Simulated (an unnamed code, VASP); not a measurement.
# How long does r²SCAN take for RhBi2?

The system is a periodic cell of composition RhBi2. A run at the r²SCAN level (12 atoms, 3×3×3 shifted k mesh) took 25 min in VASP, with 1 MPI rank on an Intel Xeon.

Cell: 12 atoms, space group P-1, edges of 6.622, 6.958 and 6.978 Å, angles of 104.8°, 100.7° and 105.8°, 23.97 Å³ per atom. Single point with forces and stress, computed with VASP 6.6.1. Settings: plane waves to 550 eV with PAW (Bi_d, Rh_pv); a 3×3×3 shifted k mesh; no spin polarisation. r²SCAN took 25 min with 1 MPI rank on an Intel Xeon. Result: no gap, pressure 5.3 GPa, largest force 0.052 eV/Å.

The time of r²SCAN includes a first step with PBE, which took 6.7 min.

Another cell: 12 atoms, space group P-1, edges of 6.743, 7.030 and 7.067 Å, angles of 104.8°, 100.7° and 105.8°, 24.98 Å³ per atom. Single point with forces and stress, run with the unnamed code. Settings: plane waves to 420 eV with PAW; a 4×4×4 k mesh; no spin polarisation. PBE result: no gap, pressure 3.6 GPa, largest force 0.175 eV/Å.

Each step of the r²SCAN run was launched with `mpirun -np 1 vasp_std > vasp.out`.

Each time is the wall time of a single run on a host shared with other jobs, which makes it rough. The results hold for the settings shown, and need not be converged.
